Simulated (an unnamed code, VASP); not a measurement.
# What HSE06 cost for Ca7PbS8

The system is a periodic cell of composition Ca7PbS8. A run at the HSE06 level (64 atoms, 1×1×1 shifted k mesh) needed 48 s in the unnamed code, on one NVIDIA H100 GPU and 4 threads of an AMD EPYC 7R13 (Zen 3).

Cell: 64 atoms, edges of 11.350 Å, angles of 90°, 22.84 Å³ per atom. Single point with forces, populations, fields on a grid and analysis of states, computed with the unnamed code. Settings: plane waves to 420 eV with PAW; a 1×1×1 shifted k mesh; no spin polarisation; symmetry off. HSE06 took 48 s on one NVIDIA H100 GPU and 4 threads of an AMD EPYC 7R13 (Zen 3). Result: gap 3.42 eV, largest force 0.030 eV/Å.

The cell is the same as above. Single point with forces, stress and fields on a grid, computed with VASP 6.6.1. Settings: plane waves to 500 eV with PAW (Ca_sv, Pb_d, S); a 1×1×1 shifted k mesh; no spin polarisation; symmetry off. PBEsol result: gap 2.46 eV, pressure 0.2 GPa, largest force 0.018 eV/Å.

A busy host probably lengthened the run of PBEsol.

The HSE06 run was launched with `dft run in.yaml --threads 4 --pin off --max-ram 61750MiB --runs-dir r --events-out ev --progress --plain --backend cuda --devices 0, --max-vram 37GiB`.

Times are wall-clock times, each measured once on a host shared with other jobs, which makes it rough. Other jobs may have used the GPU too. The times of the unnamed code are those of a development build of December 2026. Gaps are read on the k mesh, which can miss the band edges. Results belong to these settings; their convergence is not shown here.
